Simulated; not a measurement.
# How long does r²SCAN take for GaSiH3OF2?

GaSiH3OF2 has 8 atoms, and is taken here as neutral and with spin multiplicity 1. A run at the r²SCAN-D4/def2-SVP level (107 basis functions) finished in 2.2 s, on 2 threads of an Arm Neoverse V1.

Neighbour distances include: Ga–Si 2.73 Å, Ga–O 1.86 Å, Si–F 1.59 to 1.68 Å, Si–O 1.58 Å. Single points, run with an electronic-structure code. Each run used 2 threads of an Arm Neoverse V1.
- r²SCAN-D4 (def2-SVP, 107 functions; no search from other starts): 2.2 s; energy −2490.53651 hartree, HOMO–LUMO gap 6.22 eV
- HF (STO-3G, 45 functions): 0.26 s; energy −2458.23610 hartree

No cost ratio is given, since the runs differ in settings.

The r²SCAN-D4/def2-SVP run was launched with `dft run input.yaml --threads 2 --pin off --max-ram 5220MiB --events-out events.jsonl --progress --plain --runs-dir runs`.

Times are wall-clock times, each measured once on a shared host, where other jobs can slow it. The program was a development build of December 2026, and later builds may differ in speed. Unless noted, its times include a search for a lower state from other starts. Results belong to these settings; their convergence is not shown here.
